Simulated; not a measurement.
The cost of calculations on BH2SCl3

BH2SCl3 has 7 atoms, and is taken here as neutral and with spin multiplicity 3, which need not be its ground state. A run at the PBE0-D4/def2-TZVP level (191 basis functions) needed 16 s, on 4 threads of an Arm Neoverse V1. Every run below took under a minute.

Neighbour distances: B–Cl 1.80 Å, B–S 2.16 Å, S–H 1.35 Å. Single points, computed with an electronic-structure code. Settings: def2-TZVP (191 functions); unrestricted; no search from other starts. Each one ran with 4 threads of an Arm Neoverse V1.

Method     Energy (hartree)  Wall time  Notes
PBE-D4     −1804.06083       8.5 s      started from an earlier run
r²SCAN-D4  −1804.68953       22 s       started from an earlier run
PBE0-D4    −1804.19424       16 s

No ratio to PBE-D4 is drawn for r²SCAN-D4 or PBE0-D4, because of different settings or a start from an earlier run.

The PBE0-D4 run was launched with:
    dft run in.yaml --threads 4 --pin off --events-out ev --progress --plain --max-ram 3916MiB

Times are wall-clock times, each measured once on a host shared with other jobs, which makes it rough. The program was a development build of December 2026, and later builds may differ in speed. The results hold for the settings shown, and need not be converged.
